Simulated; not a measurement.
Timings for CH9AlN2: PBE, CCSD(T) and more

CH9AlN2 has 13 atoms, and is taken here as neutral and with spin multiplicity 1. A run at the CCSD(T)/def2-TZVPP level (261 basis functions) finished in 2.3 min, on 4 threads of an Arm Neoverse V2.

Neighbour distances include: Al–N 1.94 to 1.95 Å, C–N 1.46 Å, Al–H 1.59 Å, N–H 1.01 Å. No bond of normal length joins CH8AlN2 and H, which come within 1.29 Å. The geometry comes from a search for a transition state. Single points, run with an electronic-structure code. Hardware for each run: 4 threads of an Arm Neoverse V2.

Method     Basis                       Energy (hartree)  Correlation energy (hartree)  HOMO–LUMO gap (eV)  Wall time  Notes
LDA        def2-TZVPP (261 functions)  −393.17319        –                             –                   1.3 s
PBE-D4     def2-TZVPP (261 functions)  −395.21809        –                             –                   2.1 s
B97M-V     def2-TZVPP (261 functions)  −395.47485        –                             –                   10 s
r²SCAN-D4  def2-TZVPP (261 functions)  −395.43451        –                             –                   4.3 s
HF         STO-3G (33 functions)       −389.15220        –                             –                   0.10 s
B3LYP-D4   def2-TZVPP (261 functions)  −395.59639        –                             –                   2.6 s
PBE0-D4    def2-TZVPP (261 functions)  −395.25749        –                             7.61                2.9 s
ωB97M-V    def2-TZVPP (261 functions)  −395.44537        –                             –                   8.5 s
PBE-QIDH   def2-TZVPP (261 functions)  −395.14440        –                             –                   5.5 s      8 frozen orbitals
MP2        def2-QZVPP (511 functions)  −394.80035        −0.78334                      –                   26 s       8 frozen orbitals
RPA@PBE    def2-TZVPP (261 functions)  −395.19262        −1.23701                      –                   6.0 s      8 frozen orbitals
CCSD(T)    def2-TZVPP (261 functions)  −394.80748        −0.80536                      –                   2.3 min    8 frozen orbitals

At the same numerical settings on the same kind of machine, PBE-QIDH/def2-TZVPP took about 2.6 times as long as PBE-D4/def2-TZVPP, RPA@PBE/def2-TZVPP about 2.9 times and CCSD(T)/def2-TZVPP about 65 times. No ratio to PBE-D4/def2-TZVPP is drawn for MP2/def2-QZVPP, since the runs differ in settings.

The CCSD(T)/def2-TZVPP run was launched with:
    dft run in.yaml --threads 4 --pin off --events-out ev --progress --plain --max-ram 9574MiB

Times are wall-clock times, each measured once on a host shared with other jobs, which makes it rough. The program was a development build of December 2026, and later builds may differ in speed. Unless noted, its times include a search for a lower state from other starts. The results hold for the settings shown, and need not be converged.
